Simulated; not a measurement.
SnCl2 at 2 levels of theory: results, times and hardware

The system is a crystal of composition SnCl2. A relaxation of cell and atoms at the r²SCAN+rVV10 level (6 atoms, 6×6×6 k mesh) took 2.8 min, on 2 threads of an Intel Xeon at 2.5 GHz (Skylake/Cascade Lake).

Starting cell: 6 atoms, space group I-42d, edges of 5.917 Å, angles of 109.2°, 109.2° and 110°, 26.57 Å³ per atom. Relaxation of cell and atoms, run with an electronic-structure code. Further output: fields on a grid. Settings: plane waves to 500 eV with PAW; a 6×6×6 k mesh; no spin polarisation. r²SCAN+rVV10 took 2.8 min on 2 threads of an Intel Xeon at 2.5 GHz (Skylake/Cascade Lake). Result: relaxed volume 26.76 Å³/atom, gap 2.39 eV.

Starting cell: 6 atoms, space group I-42d, edges of 6.221 Å, angles of 121.4°, 121.4° and 87.6°, 27.74 Å³ per atom. Relaxation of cell and atoms, run with an electronic-structure code. Further output: fields on a grid. Settings: plane waves to 420 eV with PAW; a 6×6×6 k mesh; no spin polarisation. PBEsol took 5.4 min on 2 threads of an Intel Xeon at 2.5 GHz (Skylake/Cascade Lake). Result: relaxed volume 26.57 Å³/atom, gap 2.09 eV.

The r²SCAN+rVV10 run was launched with:
    dft run input.yaml --threads 2 --pin off --max-ram 2211MiB --backend cpu --events-out ev --progress --plain --runs-dir out

Each time is the wall time of a single run on a shared host, where other jobs can slow it. The program was a development build of December 2026, and later builds may differ in speed. Gaps are read on the k mesh, which can miss the band edges. Results belong to these settings; their convergence is not shown here.
